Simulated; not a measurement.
# Timings for BH2OBrF2: PBE, CCSD(T) and more

BH2OBrF2 has 7 atoms, and is taken here as neutral and with spin multiplicity 1. A run at the CCSD(T)/def2-TZVPP level (200 basis functions) took 3.5 min, on 4 threads of an AMD EPYC. Every run below took under five minutes.

Neighbour distances include: B–Br 2.47 Å, B–F 1.31 to 1.32 Å, B–O 1.48 Å, Br–H 1.71 Å. The geometry comes from a search for a transition state. Single points, computed with an electronic-structure code. Hardware for each run: 4 threads of an AMD EPYC.

| Method | Basis | Energy (hartree) | Correlation energy (hartree) | HOMO–LUMO gap (eV) | Wall time | Notes |
| --- | --- | --- | --- | --- | --- | --- |
| BLYP-D4 | def2-TZVPP (200 functions) | −2875.39994 | – | – | 3.8 s |  |
| PBE-D4 | def2-TZVPP (200 functions) | −2874.71594 | – | – | 3.5 s |  |
| B97M-V | def2-TZVPP (200 functions) | −2874.85378 | – | – | 9.5 s |  |
| r²SCAN-D4 | def2-TZVPP (200 functions) | −2875.26107 | – | – | 6.0 s |  |
| HF | STO-3G (40 functions) | −2840.23191 | – | – | 0.35 s |  |
| B3LYP-D4 | def2-TZVPP (200 functions) | −2875.44324 | – | – | 5.5 s |  |
| PBE0-D4 | def2-TZVPP (200 functions) | −2874.80610 | – | 8.09 | 6.0 s |  |
| ωB97M-V | def2-TZVPP (200 functions) | −2875.18003 | – | – | 13 s |  |
| B2PLYP | def2-TZVPP (200 functions) | −2874.84425 | – | – | 10 s | 13 frozen orbitals |
| MP2 | def2-QZVPP (377 functions) | −2873.87609 | −1.53541 | – | 30 s | 13 frozen orbitals |
| RPA@PBE | def2-TZVPP (200 functions) | −2873.91621 | −1.70418 | – | 8.0 s | 13 frozen orbitals |
| CCSD(T) | def2-TZVPP (200 functions) | −2873.46384 | −1.18587 | – | 3.5 min | 13 frozen orbitals |

At the same numerical settings on the same kind of machine, B2PLYP/def2-TZVPP took about 2.9 times as long as PBE-D4/def2-TZVPP, RPA@PBE/def2-TZVPP about 2.3 times and CCSD(T)/def2-TZVPP about 61 times. No ratio to PBE-D4/def2-TZVPP is drawn for MP2/def2-QZVPP, since the runs differ in settings.

The CCSD(T)/def2-TZVPP run was launched with `dft run in.yaml --threads 4 --pin off --events-out ev --progress --plain --max-ram 9574MiB`.

Each time is the wall time of a single run on a shared host, where other jobs can slow it. The times of the program are those of a development build of December 2026. Unless noted, its times include a search for a lower state from other starts. Results belong to these settings; their convergence is not shown here.
